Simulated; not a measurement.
# MgSiNH4 at 6 levels of theory: results, times and hardware

MgSiNH4 has 7 atoms, and is taken here with a charge of −1 and with spin multiplicity 1. A run at the CCSD(T)/def2-TZVPPD level (188 basis functions) finished in 19 s, on 2 threads of an AMD EPYC 9R45 (Zen 5). Every run below took under a minute.

Neighbour distances: Si–N 1.58 Å, Mg–N 2.00 Å, Si–H 1.51 Å, H–H 0.75 Å. No bond of normal length joins MgSiNH2 and H2, which come within 2.74 Å. Single points, run with an electronic-structure code. Settings: def2-TZVPPD (188 functions). Each run used 2 threads of an AMD EPYC 9R45 (Zen 5).

| Method | Energy (hartree) | Correlation energy (hartree) | HOMO–LUMO gap (eV) | Wall time | Notes |
| --- | --- | --- | --- | --- | --- |
| PBE-D4 | −546.39234 | – | – | 1.0 s |  |
| r²SCAN-D4 | −546.64099 | – | – | 1.6 s |  |
| B3LYP-D4 | −546.79243 | – | – | 1.2 s |  |
| PBE0-D4 | −546.43164 | – | 1.94 | 1.1 s |  |
| ωB97M-V | −546.66032 | – | – | 3.9 s |  |
| CCSD(T) | −545.91960 | −0.63055 | – | 19 s | 7 frozen orbitals |

On like hardware and at like settings, r²SCAN-D4 took about 1.6 times as long as PBE-D4, ωB97M-V about 3.9 times and CCSD(T) about 19 times. The highest filled level lies above zero in at least one run, where the extra charge is then held only by the finite basis.

The CCSD(T) run was launched with `dft run in.yaml --threads 2 --pin off --events-out ev --progress --plain --max-ram 4352MiB`.

Each time is the wall time of a single run on a shared host, where other jobs can slow it. The program was a development build of December 2026, and later builds may differ in speed. Unless noted, its times include a search for a lower state from other starts. Results belong to these settings; their convergence is not shown here.
